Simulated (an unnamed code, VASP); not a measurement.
# NaTlS2 at 4 levels of theory: results, times and hardware

The system is a crystal of composition NaTlS2. A run at the HSE06 level (4 atoms, 6×6×6 k mesh) needed 2.6 min in the unnamed code, on 4 threads of an Arm Neoverse V2.

Cell: 4 atoms, space group R3m, edges of 7.762 Å, angles of 31.5°, 28.41 Å³ per atom. Single points with forces and stress, run with the unnamed code. Settings: no spin polarisation.

| Method | Basis | k mesh | Gap (eV) | Pressure (GPa) | Largest force (eV/Å) | Wall time | Hardware | Notes |
| --- | --- | --- | --- | --- | --- | --- | --- | --- |
| PBE | PAW, 420 eV | 8×8×8 | none | 1.3 | 0.198 | 4.8 s | 4 threads, Arm Neoverse V2 | also bands on a path and fields on a grid |
| r²SCAN | PAW, 500 eV | 6×6×6 | none | 0.0 | 0.003 | 12 s | 2 threads, Arm Neoverse V1 |  |
| HSE06 | PAW, 420 eV | 6×6×6 | 0.57 | −0.3 | 0.168 | 2.6 min | 4 threads, Arm Neoverse V2 | also bands on a path |

No ratio to PBE is drawn for r²SCAN or HSE06, since the runs differ in hardware or settings.

The cell is the same as above. Single points with forces and stress, computed with VASP 6.6.1. Settings: no spin polarisation. Each one ran with 1 MPI rank on an AMD EPYC (Zen 5).

| Method | Basis | k mesh | Gap (eV) | Pressure (GPa) | Largest force (eV/Å) | Notes |
| --- | --- | --- | --- | --- | --- | --- |
| PBE | PAW (Na_pv, S, Tl_d), 500 eV | 6×6×6 | none | 1.3 | 0.181 | also fields on a grid |
| r²SCAN | PAW (Na_pv, S, Tl_d), 550 eV | 4×4×4 | none | 0.0 | 0.031 |  |
| HSE06 | PAW (Na_pv, S, Tl_d), 400 eV | 4×4×4 | 0.58 | −0.3 | 0.197 |  |

The starting cell is the same as above. Relaxation of cell and atoms, computed with the unnamed code. Settings: plane waves to 420 eV with PAW; a 4×4×4 k mesh; no spin polarisation. HSE06 took 8.4 min on 2 threads of an Arm Neoverse N1. Result: relaxed volume 28.43 Å³/atom, gap 0.59 eV.

Starting cell: 4 atoms, space group R3m, edges of 7.814 Å, angles of 31.9°, 29.52 Å³ per atom. Relaxations of cell and atoms, run with the unnamed code. Settings: a 6×6×6 k mesh; no spin polarisation. Hardware for each run: 2 threads of an Arm Neoverse N1.

| Method | Basis | Relaxed volume (Å³/atom) | Gap (eV) | Wall time |
| --- | --- | --- | --- | --- |
| LDA | PAW, 420 eV | 26.85 | none | 37 s |
| r²SCAN | PAW, 500 eV | 28.41 | none | 98 s |

No cost ratio is given, since the runs differ in settings.

The HSE06 (unnamed code, single point) run was launched with `dft run input.yaml --threads 4 --pin off --max-ram 4608MiB --backend cpu --events-out ev --progress --plain --runs-dir out`.

Times are wall-clock times, each measured once on a host shared with other jobs, which makes it rough. The times of the unnamed code are those of a development build of December 2026. Gaps are read on the k mesh, which can miss the band edges. The results hold for the settings shown, and need not be converged.
